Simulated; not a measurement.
What PBE and CCSD(T) cost for GaH4Br

GaH4Br has 6 atoms, and is taken here as neutral and with spin multiplicity 1. A run at the CCSD(T)/def2-TZVPP level (152 basis functions) finished in 36 s, on 2 threads of an Arm Neoverse V1. Every run below took under a minute.

Neighbour distances: Ga–Br 2.88 Å, Br–H 1.42 Å, Ga–H 1.57 Å. Single points, run with an electronic-structure code. Each one ran with 2 threads of an Arm Neoverse V1.

Method     Basis                       Energy (hartree)  Correlation energy (hartree)  HOMO–LUMO gap (eV)  Wall time  Notes
LDA        def2-TZVPP (152 functions)  −4494.74889       –                             –                   0.95 s
PBE-D4     def2-TZVPP (152 functions)  −4500.69756       –                             –                   1.6 s
B97M-V     def2-TZVPP (152 functions)  −4500.56153       –                             –                   6.5 s
r²SCAN-D4  def2-TZVPP (152 functions)  −4501.35779       –                             –                   3.6 s
HF         STO-3G (40 functions)       −4447.82520       –                             –                   0.20 s
B3LYP-D4   def2-TZVPP (152 functions)  −4501.47898       –                             –                   2.6 s
PBE0-D4    def2-TZVPP (152 functions)  −4500.83115       –                             7.16                2.2 s
ωB97M-V    def2-TZVPP (152 functions)  −4501.11968       –                             –                   8.5 s
B2PLYP     def2-TZVPP (152 functions)  −4500.63004       –                             –                   3.9 s      18 frozen orbitals
MP2        def2-QZVPP (298 functions)  −4499.16351       −1.10699                      –                   14 s       18 frozen orbitals
RPA@PBE    def2-TZVPP (152 functions)  −4498.78508       −0.86684                      –                   3.1 s      18 frozen orbitals
CCSD(T)    def2-TZVPP (152 functions)  −4498.54559       −0.57977                      –                   36 s       18 frozen orbitals

On like hardware and at like settings, B2PLYP/def2-TZVPP took about 2.5 times as long as PBE-D4/def2-TZVPP, RPA@PBE/def2-TZVPP about 2.0 times and CCSD(T)/def2-TZVPP about 23 times. No ratio to PBE-D4/def2-TZVPP is drawn for MP2/def2-QZVPP, since the runs differ in settings.

The CCSD(T)/def2-TZVPP run was launched with:
    dft run in.yaml --threads 2 --pin off --events-out ev --progress --plain --max-ram 4352MiB

Times are wall-clock times, each measured once on a shared host, where other jobs can slow it. The times of the program are those of a development build of December 2026. Unless noted, its times include a search for a lower state from other starts. The results hold for the settings shown, and need not be converged.
